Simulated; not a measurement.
Timings for AlNH5O2: r²SCAN, CCSD(T) and more

AlNH5O2 (SMILES [NH3+][Al]([OH])[OH]) has 9 atoms, and is taken here with a charge of +1 and with spin multiplicity 1. A run at the CCSD(T)/def2-TZVP level (160 basis functions) needed 9.3 s, on 2 threads of an Intel Xeon 6975P-C (Granite Rapids).

Neighbour distances: Al–O 1.67 Å, Al–N 1.97 Å, O–H 0.97 Å, N–H 1.04 Å. Single points, computed with an electronic-structure code. Each run used 2 threads of an Intel Xeon 6975P-C (Granite Rapids).

Method   Basis                       Energy (hartree)  Correlation energy (hartree)  HOMO–LUMO gap (eV)  Wall time  Notes
PBE0     def2-TZVPD (205 functions)  −450.31145        –                             8.19                2.7 s      also forces
CCSD(T)  def2-TZVP (160 functions)   −449.84701        −0.80335                      –                   9.3 s      8 frozen orbitals

No cost ratio is given, since the runs differ in settings.

Another geometry was used too. Neighbour distances: Al–O 1.62 Å, Al–N 1.97 Å, O–H 0.95 Å, N–H 1.02 Å. Single point, run with an electronic-structure code. Settings: def2-SVP (85 functions); no search from other starts. r²SCAN-D4 took 0.66 s on 2 threads of an Intel Xeon 6975P-C (Granite Rapids). Result: energy −450.17687 hartree, HOMO–LUMO gap 6.95 eV.

The CCSD(T)/def2-TZVP run was launched with:
    dft run input.yaml --threads 2 --pin off --max-ram 4350MiB --events-out events.jsonl --progress --plain --runs-dir runs

Times are wall-clock times, each measured once on a host shared with other jobs, which makes it rough. The program was a development build of December 2026, and later builds may differ in speed. Unless noted, its times include a search for a lower state from other starts. Results belong to these settings; their convergence is not shown here.
